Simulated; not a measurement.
# What BLYP and CCSD(T) cost for C3H8Si

C3H8Si (SMILES CC1C[SiH2]1) has 12 atoms, and is taken here as neutral and with spin multiplicity 1. A run at the CCSD(T)/def2-TZVPP level (247 basis functions) finished in 9.5 min, on 2 threads of an Arm Neoverse V1. Every run below took under ten minutes.

Neighbour distances: Si–C 1.85 Å, C–C 1.51 to 1.54 Å, Si–H 1.48 Å, C–H 1.09 to 1.10 Å. Single points, computed with an electronic-structure code. Each run used 2 threads of an Arm Neoverse V1.

| Method | Basis | Energy (hartree) | Correlation energy (hartree) | HOMO–LUMO gap (eV) | Dipole (D) | Wall time | Notes |
| --- | --- | --- | --- | --- | --- | --- | --- |
| BLYP-D4 | def2-TZVPP (247 functions) | −408.57474 | – | 5.06 | – | 3.4 s |  |
| revPBE-D4 | def2-TZVPP (247 functions) | −408.56595 | – | 5.13 | – | 3.4 s |  |
| B97M-V | def2-TZVPP (247 functions) | −408.56733 | – | 5.50 | – | 16 s |  |
| r²SCAN-D4 | def2-TZVPP (247 functions) | −408.53463 | – | 5.61 | 0.32 | 8.0 s | also forces |
| HSE06-D4 | def2-TZVPP (247 functions) | −408.35674 | – | 6.23 | – | 4.9 s |  |
| PBE0-D4 | def2-TZVPP (247 functions) | −408.37170 | – | 7.00 | – | 4.5 s |  |
| ωB97X-V | def2-TZVPP (247 functions) | −408.55667 | – | 11.21 | – | 13 s |  |
| B2PLYP | def2-TZVPP (247 functions) | −408.39521 | – | – | – | 8.5 s | 8 frozen orbitals |
| MP2 | def2-QZVPP (481 functions) | −407.90035 | −0.68788 | – | – | 39 s | 8 frozen orbitals |
| RPA@PBE | def2-TZVPP (247 functions) | −408.27463 | −1.11964 | – | – | 8.5 s | 8 frozen orbitals |
| CCSD(T) | def2-TZVPP (247 functions) | −407.92077 | −0.72287 | – | – | 9.5 min | 8 frozen orbitals |

With matching settings and hardware, B2PLYP/def2-TZVPP took about 2.5 times as long as BLYP-D4/def2-TZVPP, RPA@PBE/def2-TZVPP about 2.5 times and CCSD(T)/def2-TZVPP about 170 times. No ratio to BLYP-D4/def2-TZVPP is drawn for r²SCAN-D4/def2-TZVPP or MP2/def2-QZVPP, since the runs differ in settings.

The CCSD(T)/def2-TZVPP run was launched with `dft run in.yaml --threads 2 --pin off --events-out ev --progress --plain --max-ram 4352MiB`.

Each time is the wall time of a single run on a shared host, where other jobs can slow it. The program was a development build of December 2026, and later builds may differ in speed. Unless noted, its times include a search for a lower state from other starts. The results hold for the settings shown, and need not be converged.
